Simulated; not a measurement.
# How long does r²SCAN take for SnSbNHF?

SnSbNHF has 5 atoms, and is taken here as neutral and with spin multiplicity 1. A run at the r²SCAN-D4/def2-SVP level (85 basis functions) needed 4.2 s, on 1 thread of an Intel Xeon Platinum 8259CL (Cascade Lake). Every run below took under a minute.

Neighbour distances: Sb–F 2.09 Å, Sn–N 1.78 Å, Sn–H 1.80 Å. No bond of normal length joins SbF and SnNH, which come within 3.03 Å. Single points, run with an electronic-structure code. Each run used 1 thread of an Intel Xeon Platinum 8259CL (Cascade Lake).

| Method | Basis | Energy (hartree) | Wall time | Notes |
| --- | --- | --- | --- | --- |
| r²SCAN-D4 | def2-SVP (85 functions) | −609.51125 | 4.2 s | no search from other starts; core potential |
| HF | STO-3G (65 functions) | −12366.70214 | 12 s |  |

No ratio is drawn from the two times, since the runs differ in settings.

The r²SCAN-D4/def2-SVP run was launched with `dft run input.yaml --threads 1 --pin off --max-ram 2610MiB --events-out events.jsonl --progress --plain --runs-dir runs`.

Times are wall-clock times, each measured once on a shared host, where other jobs can slow it. The program was a development build of December 2026, and later builds may differ in speed. Unless noted, its times include a search for a lower state from other starts. Results belong to these settings; their convergence is not shown here.
